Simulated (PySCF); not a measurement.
# What PBE and B3LYP cost for GaSiH5S

GaSiH5S (SMILES [SiH3][S][GaH2]) has 8 atoms, and is taken here as neutral and with spin multiplicity 1. An NMR calculation at the B3LYP/pcSseg-2 level (219 basis functions) needed 17 s in PySCF, on 1 thread of an Arm Neoverse V1. Every run below took under a minute.

Neighbour distances: Ga–S 2.21 Å, Si–S 2.15 Å, Ga–H 1.56 Å, Si–H 1.49 Å. NMR calculations, run with PySCF 2.14.0 (with in-house routines). Settings: pcSseg-2 (219 functions); density fitting.
- KT3: 23 s on 1 thread of an Arm Neoverse V1; mean H shielding 26.03 ppm, HOMO–LUMO gap 4.17 eV
- PBE: 24 s on 1 thread of an Arm Neoverse V1; mean H shielding 25.50 ppm, HOMO–LUMO gap 4.04 eV
- B3LYP: 17 s on 1 thread of an Arm Neoverse V1; mean H shielding 25.95 ppm, HOMO–LUMO gap 5.44 eV
- PBE0: 16 s on 1 thread of an Arm Neoverse V2; mean H shielding 25.81 ppm, HOMO–LUMO gap 5.92 eV

At the same numerical settings on the same kind of machine, B3LYP took about 0.72 times as long as PBE. A ratio under one can come from fewer iterations or a quieter host. No ratio to PBE is drawn for PBE0, since the runs differ in hardware.

Each time is the wall time of a single run on a host shared with other jobs, which makes it rough. Results belong to these settings; their convergence is not shown here.
